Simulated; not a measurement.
# How long does r²SCAN take for C3H4Be?

C3H4Be (SMILES [BeH][C]1=CC1) has 8 atoms, and is taken here as neutral and with spin multiplicity 1. A run at the r²SCAN-D4/def2-SVP level (71 basis functions) needed 1.6 s, on 1 thread of an Arm Neoverse V2. Every run below took under ten seconds.

Neighbour distances: C–C 1.31 to 1.55 Å, Be–C 1.66 Å, C–H 1.06 to 1.09 Å, Be–H 1.28 Å. Single points, run with an electronic-structure code. Hardware for each run: 1 thread of an Arm Neoverse V2.

| Method | Basis | Energy (hartree) | Wall time | Notes |
| --- | --- | --- | --- | --- |
| r²SCAN-D4 | def2-SVP (71 functions) | −131.17773 | 1.6 s | no search from other starts |
| HF | STO-3G (24 functions) | −128.85122 | 0.10 s |  |

No cost ratio is given, since the runs differ in settings.

The r²SCAN-D4/def2-SVP run was launched with `dft run input.yaml --threads 1 --pin off --max-ram 2610MiB --events-out events.jsonl --progress --plain --runs-dir runs`.

Times are wall-clock times, each measured once on a shared host, where other jobs can slow it. The program was a development build of December 2026, and later builds may differ in speed. Unless noted, its times include a search for a lower state from other starts. Results belong to these settings; their convergence is not shown here.
